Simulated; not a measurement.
Timings for CH3Si2: PBE, CCSD(T) and more

CH3Si2 has 6 atoms, and is taken here as neutral and with spin multiplicity 2. A run at the CCSD(T)/def2-TZVPP level (157 basis functions) took 69 s, on 2 threads of an Intel Xeon Platinum 8488C (Sapphire Rapids). Every run below took under five minutes.

Neighbour distances: Si–Si 2.27 Å, Si–C 1.65 Å, Si–H 1.49 Å, C–H 1.08 Å. Single points, computed with an electronic-structure code. Settings: def2-TZVPP (157 functions); unrestricted. Each run used 2 threads of an Intel Xeon Platinum 8488C (Sapphire Rapids).

Method     Energy (hartree)  Correlation energy (hartree)  Wall time  Notes
PBE-D4     −618.41217        –                             4.5 s
r²SCAN-D4  −618.67968        –                             9.0 s
B3LYP-D4   −618.80522        –                             6.0 s
PBE0-D4    −618.46110        –                             7.0 s
ωB97M-V    −618.68095        –                             15 s
CCSD(T)    −617.76572        −0.40387                      69 s       11 frozen orbitals

No ratio to PBE-D4 is drawn for the higher levels, because of different settings or searches for a lower state. ⟨S²⟩ of the unrestricted determinant reaches 1.81, against 0.75 for a pure spin state. The T1 diagnostic reaches 0.079, so coupled cluster is less dependable here than usual.

The CCSD(T) run was launched with:
    dft run in.yaml --threads 2 --pin off --events-out ev --progress --plain --max-ram 4352MiB

Times are wall-clock times, each measured once on a shared host, where other jobs can slow it. The program was a development build of December 2026, and later builds may differ in speed. Unless noted, its times include a search for a lower state from other starts. The results hold for the settings shown, and need not be converged.
